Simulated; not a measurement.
# K2SnO2 at 2 levels of theory: results, times and hardware

The system is a crystal of composition K2SnO2. A run at the r²SCAN level (5 atoms, 10×10×10 k mesh) took 91 s, on 1 thread of an Arm Neoverse V2. Every run below took under five minutes.

Cell: 5 atoms, space group Imm2, edges of 6.411 Å, angles of 151°, 63.9° and 124.4°, 20.90 Å³ per atom. Single points, run with an electronic-structure code. Settings: a 10×10×10 k mesh; no spin polarisation. Hardware for each run: 1 thread of an Arm Neoverse V2.

| Method | Basis | Gap (eV) | Pressure (GPa) | Largest force (eV/Å) | Wall time | Notes |
| --- | --- | --- | --- | --- | --- | --- |
| PBE | PAW, 420 eV | 1.90 | – | – | 40 s | started from an earlier run; also analysis of states |
| r²SCAN | PAW, 500 eV | 2.22 | −2.4 | 0.303 | 91 s | also forces and stress |

No cost ratio is given, since the runs differ in settings.

The r²SCAN run was launched with `dft run input.yaml --threads 1 --pin off --max-ram 2560MiB --backend cpu --events-out ev --progress --plain --runs-dir out`.

Each time is the wall time of a single run on a shared host, where other jobs can slow it. The times of the program are those of a development build of December 2026. Gaps are read on the k mesh, which can miss the band edges. Results belong to these settings; their convergence is not shown here.
